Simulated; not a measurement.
# CH5ClOSi: results and run times by method

CH5ClOSi (SMILES C=O.[SiH3]Cl) has 9 atoms, and is taken here as neutral and with spin multiplicity 1. A run at the CCSD(T)/def2-TZVPPD level (261 basis functions) took 36 s, on 4 threads of an AMD EPYC 9R45 (Zen 5).

Neighbour distances: Si–Cl 2.06 Å, C–O 1.20 Å, Si–H 1.48 Å, C–H 1.11 Å. No bond of normal length joins CH2O and SiH3Cl, which come within 2.90 Å. Single points, run with an electronic-structure code. Hardware for each run: 4 threads of an AMD EPYC 9R45 (Zen 5).

| Method | Basis | Energy (hartree) | Correlation energy (hartree) | HOMO–LUMO gap (eV) | Wall time | Notes |
| --- | --- | --- | --- | --- | --- | --- |
| PBE-D4 | def2-TZVPPD (261 functions) | −865.63931 | – | – | 0.85 s |  |
| revPBE-D4 | def2-TZVPPD (261 functions) | −865.94903 | – | – | 0.90 s |  |
| B97M-V | def2-TZVPPD (261 functions) | −865.89549 | – | – | 3.0 s |  |
| r²SCAN-D4 | def2-TZVPPD (261 functions) | −865.99084 | – | – | 1.4 s |  |
| HF | STO-3G (33 functions) | −854.32792 | – | – | 0.10 s |  |
| HSE06-D4 | def2-TZVPPD (261 functions) | −865.68768 | – | – | 1.3 s |  |
| PBE0-D4 | def2-TZVPPD (261 functions) | −865.70836 | – | 6.52 | 1.2 s |  |
| ωB97M-V | def2-TZVPPD (261 functions) | −866.01864 | – | – | 2.9 s |  |
| B2PLYP | def2-TZVPPD (261 functions) | −865.77828 | – | – | 2.4 s | 12 frozen orbitals |
| MP2 | def2-QZVPPD (449 functions) | −864.97193 | −0.77711 | – | 7.0 s | 12 frozen orbitals |
| CCSD(T) | def2-TZVPPD (261 functions) | −864.96767 | −0.79925 | – | 36 s | 12 frozen orbitals |

At the same numerical settings on the same kind of machine, ωB97M-V/def2-TZVPPD took about as long as B97M-V/def2-TZVPPD, B2PLYP/def2-TZVPPD about 0.78 times as long and CCSD(T)/def2-TZVPPD about 12 times as long. A ratio under one can come from fewer iterations or a quieter host. No ratio to B97M-V/def2-TZVPPD is drawn for MP2/def2-QZVPPD, since the runs differ in settings.

The CCSD(T)/def2-TZVPPD run was launched with `dft run in.yaml --threads 4 --pin off --events-out ev --progress --plain --max-ram 9574MiB`.

Each time is the wall time of a single run on a host shared with other jobs, which makes it rough. The program was a development build of December 2026, and later builds may differ in speed. Unless noted, its times include a search for a lower state from other starts. Results belong to these settings; their convergence is not shown here.
